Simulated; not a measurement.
# How long does CCSD(T) take for C3H3BClNS?

C3H3BClNS (SMILES Bc1ncc(Cl)s1) has 10 atoms, and is taken here as neutral and with spin multiplicity 1. A run at the CCSD(T)/def2-SVP level (121 basis functions) needed 15 s, on 2 threads of an Intel Xeon at 2.7 GHz. Every run below took under a minute.

Neighbour distances include: C–Cl 1.70 Å, C–S 1.71 to 1.76 Å, C–N 1.32 to 1.34 Å, C–C 1.39 Å. Single points, computed with an electronic-structure code. Each one ran with 2 threads of an Intel Xeon at 2.7 GHz.
- MP2 (def2-TZVPP, 281 functions; 15 frozen orbitals): 15 s; energy −1052.69691 hartree, correlation energy −1.13063 hartree
- CCSD(T) (def2-SVP, 121 functions; 15 frozen orbitals): 15 s; energy −1052.02520 hartree, correlation energy −0.97914 hartree

No cost ratio is given, since the runs differ in settings.

Another geometry was used too. Neighbour distances include: C–Cl 1.70 Å, C–S 1.72 to 1.78 Å, C–N 1.30 to 1.33 Å, C–C 1.38 Å. Single point, run with an electronic-structure code. Settings: def2-SVP (121 functions); no search from other starts. r²SCAN-D4 took 3.3 s on 2 threads of an Intel Xeon at 2.7 GHz. Result: energy −1053.50335 hartree, HOMO–LUMO gap 3.50 eV.

The CCSD(T)/def2-SVP run was launched with `dft run input.yaml --threads 2 --pin off --max-ram 5220MiB --events-out events.jsonl --progress --plain --runs-dir runs`.

Times are wall-clock times, each measured once on a host shared with other jobs, which makes it rough. The times of the program are those of a development build of December 2026. Unless noted, its times include a search for a lower state from other starts. The results hold for the settings shown, and need not be converged.
